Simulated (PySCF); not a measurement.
# C5H13AsP2: results and run times by method

C5H13AsP2 (SMILES C=CP(CP)[As](C)C) has 21 atoms, and is taken here as neutral and with spin multiplicity 1. An NMR calculation at the PBE0/pcSseg-1 level (239 basis functions) needed 42 s in PySCF, on 1 thread of an AMD EPYC 7R13 (Zen 3). Every run below took under five minutes.

Neighbour distances include: As–P 2.36 Å, C–As 1.97 Å, C–P 1.83 to 1.87 Å, C–C 1.34 Å. NMR calculations, run with PySCF 2.14.0 (with in-house routines). Settings: pcSseg-1 (239 functions); density fitting. Hardware for each run: 1 thread of an AMD EPYC 7R13 (Zen 3).
- KT2: 63 s; mean C shielding 119.8 ppm, mean H shielding 28.48 ppm, HOMO–LUMO gap 3.57 eV
- PBE0 (continuum solvent, tetrahydrofuran): 42 s; mean C shielding 117.7 ppm, mean H shielding 28.46 ppm, HOMO–LUMO gap 5.54 eV

No cost ratio is given, since the runs differ in settings.

Each time is the wall time of a single run on a shared host, where other jobs can slow it. Results belong to these settings; their convergence is not shown here.
